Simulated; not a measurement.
# Ga3BSb4: results and run times by method

The system is a crystal of composition Ga3BSb4. A run at the HSE06 level (8 atoms, 4×4×2 k mesh) needed 12 min, on 4 threads of an Intel Xeon at 2.5 GHz (Skylake/Cascade Lake).

Cell: 8 atoms, space group Cm, edges of 7.239, 7.239 and 7.265 Å, angles of 99.3°, 99.3° and 33.5°, 25.89 Å³ per atom. Single points with forces, stress and bands on a path, run with an electronic-structure code. Settings: no spin polarisation. Each run used 4 threads of an Intel Xeon at 2.5 GHz (Skylake/Cascade Lake).

| Method | Basis | k mesh | Gap (eV) | Pressure (GPa) | Largest force (eV/Å) | Wall time | Notes |
| --- | --- | --- | --- | --- | --- | --- | --- |
| PBE | PAW, 420 eV | 6×6×4 | none | 1.8 | 0.177 | 43 s |  |
| r²SCAN | PAW, 500 eV | 6×6×4 | 0.05 | 0.0 | 0.004 | 72 s |  |
| HSE06 | PAW, 420 eV | 4×4×2 | 0.43 | −0.2 | 0.151 | 12 min | also fields on a grid |

No ratio to PBE is drawn for r²SCAN or HSE06, since the runs differ in settings.

Starting cell: 8 atoms, space group Cm, edges of 7.315, 7.315 and 7.346 Å, angles of 99.3°, 99.3° and 33.5°, 26.73 Å³ per atom. Relaxation of cell and atoms, computed with an electronic-structure code. Settings: plane waves to 500 eV with PAW; a 6×6×4 k mesh; no spin polarisation. r²SCAN took 4.6 min on 4 threads of an Intel Xeon at 2.5 GHz (Skylake/Cascade Lake). Result: relaxed volume 25.89 Å³/atom, gap 0.05 eV.

The HSE06 run was launched with `dft run input.yaml --threads 4 --pin off --max-ram 6451MiB --backend cpu --events-out ev --progress --plain --runs-dir out`.

Times are wall-clock times, each measured once on a shared host, where other jobs can slow it. The times of the program are those of a development build of December 2026. Gaps are read on the k mesh, which can miss the band edges. Results belong to these settings; their convergence is not shown here.
